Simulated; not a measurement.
How long does HSE06 take for EuF2?

The system is a crystal of composition EuF2. A run at the HSE06 level (3 atoms, 6×6×6 k mesh) finished in 1.9 min, on 2 threads of an Arm Neoverse V1, building on an earlier run. Every run below took under five minutes.

Cell: 3 atoms, space group Fm-3m, edges of 4.179 Å, angles of 59.9°, 17.17 Å³ per atom. Single points with forces, stress and populations, run with an electronic-structure code. Settings: plane waves to 420 eV with PAW. Each run used 2 threads of an Arm Neoverse V1.

Method  k mesh  Gap (eV)  Pressure (GPa)  Largest force (eV/Å)  Net moment (μB)  Wall time  Notes
PBE+U   8×8×8   none      −2.3            0.075                 –                9.1 s      U = 6 eV on Eu; no spin polarisation
HSE06   6×6×6   2.45      −1.6            0.002                 7.00             1.9 min    spin-polarised; started from an earlier run; also fields on a grid

No cost ratio is given, since the runs differ in settings.

The HSE06 run was launched with:
    dft run input.yaml --threads 2 --pin off --max-ram 2662MiB --backend cpu --events-out ev --progress --plain --runs-dir out

Each time is the wall time of a single run on a shared host, where other jobs can slow it. The program was a development build of December 2026, and later builds may differ in speed. With spin, its times can include a search for a lower state. Gaps are read on the k mesh, which can miss the band edges. The results hold for the settings shown, and need not be converged.
